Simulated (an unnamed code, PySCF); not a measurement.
How long does CCSD(T) take for C7H9N?

C7H9N (SMILES Cc1cccc(N)c1) has 17 atoms, and is taken here as neutral and with spin multiplicity 1. A run at the CCSD(T)/def2-TZVPP level (374 basis functions) finished in 18 s in the unnamed code, on one NVIDIA H100 GPU and 2 threads of an AMD EPYC 7R13 (Zen 3).

Neighbour distances: C–N 1.39 Å, C–C 1.38 to 1.50 Å, N–H 1.01 Å, C–H 1.08 to 1.09 Å. Single points, run with the unnamed code. Hardware for each run: one NVIDIA H100 GPU and 2 threads of an AMD EPYC 7R13 (Zen 3).

Method      Basis                       Energy (hartree)  Correlation energy (hartree)  HOMO–LUMO gap (eV)  Dipole (D)  Wall time  Notes
LDA         def2-TZVPP (374 functions)  −324.08112        –                             3.94                –           6.0 s
BLYP-D4     def2-TZVPP (374 functions)  −326.93532        –                             3.97                –           8.5 s
B97M-V      def2-TZVPP (374 functions)  −327.05525        –                             4.41                –           7.5 s
r²SCAN-D4   def2-TZVPP (374 functions)  −326.85869        –                             4.34                1.61        9.5 s      also forces
HSE06-D4    def2-TZVPP (374 functions)  −326.64760        –                             5.12                –           8.0 s
PBE0-D4     def2-TZVPP (374 functions)  −326.66724        –                             5.88                –           8.0 s
r²SCAN0-D4  def2-TZVPP (374 functions)  −326.82384        –                             6.11                –           8.0 s
B2PLYP      def2-TZVPP (374 functions)  −326.75560        –                             –                   –           6.0 s      8 frozen orbitals
MP2         def2-QZVPP (726 functions)  −326.32721        −1.41973                      –                   –           7.5 s      8 frozen orbitals
RPA@PBE     def2-TZVPP (374 functions)  −326.94967        −2.12668                      –                   –           7.0 s      8 frozen orbitals
CCSD(T)     def2-TZVPP (374 functions)  −326.33131        −1.43796                      –                   –           18 s       8 frozen orbitals

No ratio to LDA/def2-TZVPP is drawn for the higher levels, because of different settings or a GPU on a shared host.

Neighbour distances: C–N 1.39 Å, C–C 1.38 to 1.50 Å, N–H 1.01 Å, C–H 1.08 to 1.09 Å. NMR calculations, computed with PySCF 2.14.0 (with in-house routines). Settings: pcSseg-2 (414 functions); density fitting. Hardware for each run: 2 threads of an Intel Xeon Platinum 8259CL (Cascade Lake).

Method  Mean C shielding (ppm)  Mean H shielding (ppm)  HOMO–LUMO gap (eV)
KT3     73.2                    27.22                   4.05
B97-2   67.9                    27.11                   5.60

The CCSD(T)/def2-TZVPP run was launched with:
    dft run in.yaml --threads 2 --pin off --events-out ev --progress --plain --max-ram 32768MiB --backend cuda --devices 0, --max-vram 18GiB

Times are wall-clock times, each measured once on a host shared with other jobs, which makes it rough. Other jobs may have used the GPU too. The unnamed code was a development build of December 2026, and later builds may differ in speed. Unless noted, its times include a search for a lower state from other starts. The results hold for the settings shown, and need not be converged.
